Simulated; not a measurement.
# The cost of calculations on CH5ClOSi

CH5ClOSi has 9 atoms, and is taken here with a charge of +1 and with spin multiplicity 2. A run at the r²SCANh/x2c-TZVPPall level (216 basis functions) needed 68 s, on 2 threads of an Arm Neoverse V1. Every run below took under five minutes.

Neighbour distances include: Si–Cl 2.07 Å, Si–C 1.88 Å, C–O 1.42 Å, Si–H 1.48 Å. Single points, computed with an electronic-structure code. Each one ran with 2 threads of an Arm Neoverse V1.

| Method | Basis | Energy (hartree) | Wall time | Notes |
| --- | --- | --- | --- | --- |
| r²SCANh | x2c-TZVPPall (216 functions) | −867.73765 | 68 s | restricted open-shell |
| ωB97X-V | STO-3G (33 functions) | −855.76995 | 6.0 s | unrestricted; also forces |

No cost ratio is given, since the runs differ in settings.

The r²SCANh/x2c-TZVPPall run was launched with `dft run in.yaml --threads 2 --pin off --events-out ev --progress --plain --max-ram 4352MiB`.

Each time is the wall time of a single run on a host shared with other jobs, which makes it rough. The program was a development build of December 2026, and later builds may differ in speed. Unless noted, its times include a search for a lower state from other starts. Results belong to these settings; their convergence is not shown here.
